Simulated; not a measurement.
# Timings for Si2SbH2Cl: HF and r²SCAN

Si2SbH2Cl has 6 atoms, and is taken here as neutral and with spin multiplicity 1. A run at the r²SCAN-D4/def2-SVP level (90 basis functions) finished in 7.0 s, on 1 thread of an AMD EPYC (Zen 3). Every run below took under ten seconds.

Neighbour distances: Si–Sb 2.45 Å, Si–Cl 2.07 Å, Si–H 1.48 to 1.52 Å. No bond of normal length joins SiH2Cl and SiSb, which come within 2.17 Å. Single points, computed with an electronic-structure code. Hardware for each run: 1 thread of an AMD EPYC (Zen 3).
- r²SCAN-D4 (def2-SVP, 90 functions; no search from other starts; core potential): 7.0 s; energy −1280.27142 hartree, HOMO–LUMO gap 1.32 eV
- HF (STO-3G, 56 functions): 4.2 s; energy −7278.18809 hartree

No cost ratio is given, since the runs differ in settings.

The r²SCAN-D4/def2-SVP run was launched with `dft run input.yaml --threads 1 --pin off --max-ram 2610MiB --events-out events.jsonl --progress --plain --runs-dir runs`.

Times are wall-clock times, each measured once on a host shared with other jobs, which makes it rough. The times of the program are those of a development build of December 2026. Unless noted, its times include a search for a lower state from other starts. The results hold for the settings shown, and need not be converged.
